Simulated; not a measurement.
The cost of calculations on CH6GeOSi

CH6GeOSi (SMILES C1[O][GeH2][SiH2]1) has 10 atoms, and is taken here as neutral and with spin multiplicity 1. A run at the CCSD(T)/def2-TZVPP level (236 basis functions) took 32 s, on 4 threads of an Intel Xeon 6975P-C (Granite Rapids).

Neighbour distances include: Ge–Si 2.37 Å, Ge–O 1.82 Å, Si–C 1.92 Å, C–O 1.43 Å. Single points, run with an electronic-structure code. Hardware for each run: 4 threads of an Intel Xeon 6975P-C (Granite Rapids).

Method      Basis                       Energy (hartree)  Correlation energy (hartree)  HOMO–LUMO gap (eV)  Dipole (D)  Wall time  Notes
BLYP-D4     def2-TZVPP (236 functions)  −2483.50071       –                             4.71                –           1.1 s
revPBE-D4   def2-TZVPP (236 functions)  −2483.23694       –                             4.77                –           1.1 s
B97M-V      def2-TZVPP (236 functions)  −2482.98893       –                             5.37                –           4.1 s
r²SCAN-D4   def2-TZVPP (236 functions)  −2483.37512       –                             5.29                1.56        2.1 s      also forces
HSE06-D4    def2-TZVPP (236 functions)  −2482.95099       –                             6.30                –           1.9 s
PBE0-D4     def2-TZVPP (236 functions)  −2482.96354       –                             7.07                –           1.6 s
r²SCANh-D4  def2-TZVPP (236 functions)  −2483.35899       –                             6.16                –           2.5 s
B2PLYP      def2-TZVPP (236 functions)  −2482.89165       –                             –                   –           2.8 s      16 frozen orbitals
MP2         def2-QZVPP (453 functions)  −2481.70107       −1.08736                      –                   –           13 s       16 frozen orbitals
RPA@PBE     def2-TZVPP (236 functions)  −2481.78052       −1.29455                      –                   –           3.2 s      16 frozen orbitals
CCSD(T)     def2-TZVPP (236 functions)  −2481.40897       −0.85168                      –                   –           32 s       16 frozen orbitals

With matching settings and hardware, B2PLYP/def2-TZVPP took about 2.6 times as long as BLYP-D4/def2-TZVPP, RPA@PBE/def2-TZVPP about 2.9 times and CCSD(T)/def2-TZVPP about 29 times. No ratio to BLYP-D4/def2-TZVPP is drawn for r²SCAN-D4/def2-TZVPP or MP2/def2-QZVPP, since the runs differ in settings.

Neighbour distances at the start include: Ge–Si 2.39 Å, Ge–O 1.85 Å, Si–C 1.94 Å, C–O 1.44 Å. Geometry optimisations, run with an electronic-structure code.

Method     Basis                      Energy (hartree)  Dipole (D)  Wall time  Hardware
r²SCAN-D4  def2-SVP (108 functions)   −2482.87502       1.74        33 s       1 thread, Intel Xeon Platinum 8488C (Sapphire Rapids)
PBE0-D4    def2-TZVP (183 functions)  −2482.96201       1.64        12 s       4 threads, Intel Xeon 6975P-C (Granite Rapids)

No ratio is drawn from the two times, since the runs differ in hardware and settings.

The CCSD(T)/def2-TZVPP run was launched with:
    dft run in.yaml --threads 4 --pin off --events-out ev --progress --plain --max-ram 10444MiB

Times are wall-clock times, each measured once on a host shared with other jobs, which makes it rough. The times of the program are those of a development build of December 2026. Unless noted, its times include a search for a lower state from other starts. Results belong to these settings; their convergence is not shown here.
